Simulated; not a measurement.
# What BHLYP and PBE0 cost for C2H6FMoNO

C2H6FMoNO has 12 atoms, and is taken here with a charge of −1 and with spin multiplicity 2. A run at the PBE0-D3(BJ)/def2-mTZVPP level (173 basis functions) needed 27 s, on 4 threads of an Arm Neoverse V2. Every run below took under five minutes.

Neighbour distances include: Mo–F 1.86 Å, Mo–O 1.68 Å, Mo–N 1.72 Å, Mo–C 2.10 Å. Single point with forces, computed with an electronic-structure code. Settings: def2-mTZVPP (173 functions); unrestricted; core potential. PBE0-D3(BJ) took 27 s on 4 threads of an Arm Neoverse V2. Result: energy −377.73169 hartree.

Another geometry was used too. Neighbour distances include: Mo–F 1.84 Å, Mo–O 1.34 Å, Mo–N 1.87 Å, Mo–C 2.19 Å. No bond of normal length joins C2H5FMoNO and H, which come within 1.56 Å. The geometry need not be a minimum. Single point, run with an electronic-structure code. Settings: cc-pVTZ-DK (311 functions); unrestricted. BHLYP took 66 s on 4 threads of an Arm Neoverse V2. Result: energy −4357.78241 hartree.

The PBE0-D3(BJ)/def2-mTZVPP run was launched with `dft run in.yaml --threads 4 --pin off --events-out ev --progress --plain --max-ram 11315MiB`.

Times are wall-clock times, each measured once on a shared host, where other jobs can slow it. The program was a development build of December 2026, and later builds may differ in speed. Unless noted, its times include a search for a lower state from other starts. Results belong to these settings; their convergence is not shown here.
